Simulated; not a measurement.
# CH3AlGaP at 2 levels of theory: results, times and hardware

CH3AlGaP has 7 atoms, and is taken here as neutral and with spin multiplicity 1. A run at the r²SCAN-D4/def2-SVP level (97 basis functions) needed 8.2 s, on 1 thread of an AMD EPYC (Zen 3). Every run below took under ten seconds.

Neighbour distances include: Ga–Al 2.71 Å, Ga–C 2.33 Å, C–P 1.58 Å, Al–C 2.06 Å. Single points, run with an electronic-structure code. Each run used 1 thread of an AMD EPYC (Zen 3).
- r²SCAN-D4 (def2-SVP, 97 functions; no search from other starts): 8.2 s; energy −2547.94693 hartree
- HF (STO-3G, 44 functions): 8.7 s; energy −2515.77313 hartree

No ratio is drawn from the two times, since the runs differ in settings. A busy host probably lengthened the run of HF/STO-3G.

The r²SCAN-D4/def2-SVP run was launched with `dft run input.yaml --threads 1 --pin off --max-ram 2610MiB --events-out events.jsonl --progress --plain --runs-dir runs`.

Each time is the wall time of a single run on a shared host, where other jobs can slow it. The times of the program are those of a development build of December 2026. Unless noted, its times include a search for a lower state from other starts. Results belong to these settings; their convergence is not shown here.
